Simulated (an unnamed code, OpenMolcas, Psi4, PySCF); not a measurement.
The cost of calculations on CCl2GaN

CCl2GaN has 5 atoms, and is taken here with a charge of +1 and with spin multiplicity 2. A run at the CCSD(T)/cc-pVDZ level (91 basis functions) needed 3.4 min in the unnamed code, on 1 thread of an Arm Neoverse V2.

Neighbour distances: Ga–Cl 2.11 Å, Ga–C 1.92 Å, C–N 1.15 Å. Single points, run with the unnamed code. Settings: cc-pVDZ (91 functions); unrestricted.

Method    Energy (hartree)  Correlation energy (hartree)  Wall time  Hardware                                        Notes
PBE       −2936.99606       –                             45 s       1 thread, Arm Neoverse V2
SVWN5     −2930.99714       –                             23 s       1 thread, Arm Neoverse V2
r²SCAN    −2937.64108       –                             3.0 min    1 thread, Intel Xeon Platinum 8375C (Ice Lake)
HF        −2934.24483       –                             51 s       1 thread, Arm Neoverse V2
B3LYP     −2937.83277       –                             76 s       1 thread, Arm Neoverse V2
HSE06     −2937.07236       –                             83 s       1 thread, Arm Neoverse V2
PBE0      −2937.09075       –                             79 s       1 thread, Arm Neoverse V2
B2PLYP    −2936.97184       –                             82 s       1 thread, Arm Neoverse V2                       21 frozen orbitals
MP2       −2934.83184       −0.58702                      52 s       1 thread, Arm Neoverse V2                       21 frozen orbitals
RPA@PBE0  −2935.07318       −0.89027                      1.7 min    1 thread, Arm Neoverse V2                       21 frozen orbitals
CCSD(T)   −2934.89212       −0.64729                      3.4 min    1 thread, Arm Neoverse V2                       21 frozen orbitals

No ratio to PBE is drawn for the higher levels, because of different hardware or settings or searches for a lower state. MP2 gives 91 % of the correlation energy of CCSD(T).

The geometry is the same as above. Single points, run with Psi4 1.11. Settings: cc-pVDZ (91 functions); unrestricted.

Method  Energy (hartree)  Correlation energy (hartree)  Hardware                                             Notes
r²SCAN  −2937.64090       –                             1 thread, Intel Xeon 6975P-C (Granite Rapids)
HF      −2934.22793       –                             1 thread, Intel Xeon 6975P-C (Granite Rapids)        also forces
HSE06   −2937.13401       –                             1 thread, Intel Xeon 6975P-C (Granite Rapids)        also forces
B2PLYP  −2936.97190       –                             1 thread, AMD EPYC 7R43 (Zen 3)                      21 frozen orbitals; density fitting for correlation
MP2     −2934.83251       −0.60458                      1 thread, Intel Xeon 6975P-C (Granite Rapids)        21 frozen orbitals
MP3     −2934.85619       −0.62826                      1 thread, Intel Xeon Platinum 8259CL (Cascade Lake)  21 frozen orbitals
CCSD    −2934.86721       −0.63927                      1 thread, Intel Xeon 6975P-C (Granite Rapids)        21 frozen orbitals

MP2 gives 95 % of the correlation energy of CCSD.

The geometry is the same as above. Single points, run with OpenMolcas 26.06. Settings: cc-pVDZ (91 functions). Each one ran with 1 thread of an Intel Xeon Platinum 8259CL (Cascade Lake).

Method   Energy (hartree)  Notes
PBE      −2936.99571       unrestricted
r²SCAN   −2937.63996       unrestricted
HF       −2934.22793       unrestricted
PBE0     −2937.09075       unrestricted
CCSD(T)  −2934.89213       21 frozen orbitals; restricted open-shell

The geometry is the same as above. Single points, computed with PySCF 2.14.0. Settings: unrestricted. Each one ran with 1 thread of an Arm Neoverse V1.

Method  Basis                    Energy (hartree)  Correlation energy (hartree)  Notes
M06-2X  cc-pVDZ (91 functions)   −2937.67630       –
B2PLYP  cc-pVDZ (91 functions)   −2936.96796       –                             21 frozen orbitals
MP2     def2-SVP (96 functions)  −2934.35774       −0.76377                      21 frozen orbitals

⟨S²⟩ of the unrestricted determinant reaches 0.95, against 0.75 for a pure spin state.

The CCSD(T)/cc-pVDZ (unnamed code) run was launched with:
    dft run job.yaml --threads 1 --pin off --max-ram 3480MiB --events-out events.jsonl --progress --plain --runs-dir runs

Times are wall-clock times, each measured once on a host shared with other jobs, which makes it rough. The unnamed code was a development build of December 2026, and later builds may differ in speed. Unless noted, its times include a search for a lower state from other starts. The results hold for the settings shown, and need not be converged.
